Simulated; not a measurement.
# CLiO3: results and run times by method

CLiO3 has 5 atoms, and is taken here with a charge of −1 and with spin multiplicity 1. A run at the r²SCAN-D4/def2-SVPD level (101 basis functions) finished in 7.5 s, on 1 thread of an AMD EPYC (Zen 3). Every run below took under ten seconds.

Neighbour distances: C–O 1.23 to 1.26 Å, Li–O 1.63 to 2.17 Å, Li–C 2.22 Å. Single points, run with an electronic-structure code. Each run used 1 thread of an AMD EPYC (Zen 3).

| Method | Basis | Energy (hartree) | Wall time | Notes |
| --- | --- | --- | --- | --- |
| r²SCAN-D4 | def2-SVPD (101 functions) | −270.94868 | 7.5 s | no search from other starts |
| HF | STO-3G (25 functions) | −266.06982 | 0.84 s |  |

No ratio is drawn from the two times, since the runs differ in settings.

The r²SCAN-D4/def2-SVPD run was launched with `dft run input.yaml --threads 1 --pin off --max-ram 2610MiB --events-out events.jsonl --progress --plain --runs-dir runs`.

Each time is the wall time of a single run on a host shared with other jobs, which makes it rough. The program was a development build of December 2026, and later builds may differ in speed. Unless noted, its times include a search for a lower state from other starts. Results belong to these settings; their convergence is not shown here.
